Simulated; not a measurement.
# W23HSe48: results and run times by method

The system is a supercell of composition W23HSe48 with a charge of −3 per cell. A run at the HSE06 level (72 atoms, 1×1×1 shifted k mesh) took 2.3 min, on one NVIDIA H100 GPU and 4 threads of an AMD EPYC 7R13 (Zen 3), building on an earlier run. Every run below took under five minutes.

Cell: 72 atoms, edges of 11.258, 11.258 and 12.826 Å, angles of 90°, 90° and 120°, 19.55 Å³ per atom. Single points with forces, run with an electronic-structure code. Settings: spin-polarised; total moment held. Hardware for each run: one NVIDIA H100 GPU and 4 threads of an AMD EPYC 7R13 (Zen 3).
- PBE (plane waves to 420 eV with PAW (an earlier set); 2×2×2 shifted mesh; started from an earlier run; also populations, field gradients and analysis of states): 44 s; gap 0.08 eV, largest force 0.183 eV/Å, net moment 2.00 μB
- r²SCAN (plane waves to 500 eV with PAW (an earlier set); 2×2×2 shifted mesh): 33 s; gap 0.18 eV, largest force 0.393 eV/Å, net moment 2.00 μB
- HSE06 (plane waves to 420 eV with PAW (an earlier set); 1×1×1 shifted mesh; started from an earlier run; also populations, field gradients and analysis of states): 2.3 min; largest force 0.578 eV/Å

No ratio to PBE is drawn for r²SCAN or HSE06, since the runs differ in settings. At one k point in this cell, the results of HSE06 may be off.

Times are wall-clock times, each measured once on a host shared with other jobs, which makes it rough. Other jobs may have used the GPU too. The program was a development build of December 2026, and later builds may differ in speed. With spin, its times can include a search for a lower state. Gaps lie between the cell's highest filled and lowest empty level on the k mesh. Results belong to these settings; their convergence is not shown here.
